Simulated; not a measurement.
# SiH4SeO at 2 levels of theory: results, times and hardware

SiH4SeO (SMILES O=[SiH2].[SeH2]) has 7 atoms, and is taken here as neutral and with spin multiplicity 1. A run at the r²SCAN-D4/def2-SVP level (84 basis functions) finished in 1.4 s, on 2 threads of an Arm Neoverse V1.

Neighbour distances: Si–O 1.51 Å, Se–H 1.43 Å, Si–H 1.45 Å. No bond of normal length joins SiH2O and H2Se, which come within 1.85 Å. Single points, run with an electronic-structure code. Hardware for each run: 2 threads of an Arm Neoverse V1.

| Method | Basis | Energy (hartree) | Wall time | Notes |
| --- | --- | --- | --- | --- |
| r²SCAN-D4 | def2-SVP (84 functions) | −2768.12499 | 1.4 s | no search from other starts |
| HF | STO-3G (36 functions) | −2735.20781 | 0.14 s |  |

No cost ratio is given, since the runs differ in settings.

The r²SCAN-D4/def2-SVP run was launched with `dft run input.yaml --threads 2 --pin off --max-ram 4350MiB --events-out events.jsonl --progress --plain --runs-dir runs`.

Times are wall-clock times, each measured once on a host shared with other jobs, which makes it rough. The times of the program are those of a development build of December 2026. Unless noted, its times include a search for a lower state from other starts. Results belong to these settings; their convergence is not shown here.
